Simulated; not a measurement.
# CH6ClFSi2 at 11 levels of theory: results, times and hardware

CH6ClFSi2 (SMILES F[SiH2]C[SiH2]Cl) has 11 atoms, and is taken here as neutral and with spin multiplicity 1. A run at the CCSD(T)/def2-TZVPP level (272 basis functions) finished in 2.6 min, on 4 threads of an Arm Neoverse V2. Every run below took under five minutes.

Neighbour distances include: Si–Cl 2.06 Å, Si–F 1.60 Å, Si–C 1.86 Å, Si–H 1.48 Å. Single points, run with an electronic-structure code. Each one ran with 4 threads of an Arm Neoverse V2.

| Method | Basis | Energy (hartree) | Correlation energy (hartree) | HOMO–LUMO gap (eV) | Dipole (D) | Wall time | Notes |
| --- | --- | --- | --- | --- | --- | --- | --- |
| BLYP-D4 | def2-TZVPP (272 functions) | −1180.93536 | – | 6.12 | – | 2.0 s |  |
| revPBE-D4 | def2-TZVPP (272 functions) | −1180.73082 | – | 6.20 | – | 2.0 s |  |
| B97M-V | def2-TZVPP (272 functions) | −1180.66563 | – | 6.80 | – | 8.0 s |  |
| r²SCAN-D4 | def2-TZVPP (272 functions) | −1180.81981 | – | 6.80 | 0.56 | 4.7 s | also forces |
| HSE06-D4 | def2-TZVPP (272 functions) | −1180.40242 | – | 7.55 | – | 3.5 s |  |
| PBE0-D4 | def2-TZVPP (272 functions) | −1180.43073 | – | 8.33 | – | 3.2 s |  |
| r²SCANh-D4 | def2-TZVPP (272 functions) | −1180.80974 | – | 7.59 | – | 5.5 s |  |
| PBE-QIDH | def2-TZVPP (272 functions) | −1180.15868 | – | – | – | 5.5 s | 17 frozen orbitals |
| MP2 | def2-QZVPP (504 functions) | −1179.37081 | −0.93324 | – | – | 20 s | 17 frozen orbitals |
| RPA@PBE | def2-TZVPP (272 functions) | −1179.78083 | −1.44835 | – | – | 4.6 s | 17 frozen orbitals |
| CCSD(T) | def2-TZVPP (272 functions) | −1179.34846 | −0.94890 | – | – | 2.6 min | 17 frozen orbitals |

On like hardware and at like settings, PBE-QIDH/def2-TZVPP took about 2.8 times as long as BLYP-D4/def2-TZVPP, RPA@PBE/def2-TZVPP about 2.3 times and CCSD(T)/def2-TZVPP about 77 times. No ratio to BLYP-D4/def2-TZVPP is drawn for r²SCAN-D4/def2-TZVPP or MP2/def2-QZVPP, since the runs differ in settings.

The CCSD(T)/def2-TZVPP run was launched with `dft run in.yaml --threads 4 --pin off --events-out ev --progress --plain --max-ram 10444MiB`.

Times are wall-clock times, each measured once on a host shared with other jobs, which makes it rough. The program was a development build of December 2026, and later builds may differ in speed. Unless noted, its times include a search for a lower state from other starts. Results belong to these settings; their convergence is not shown here.
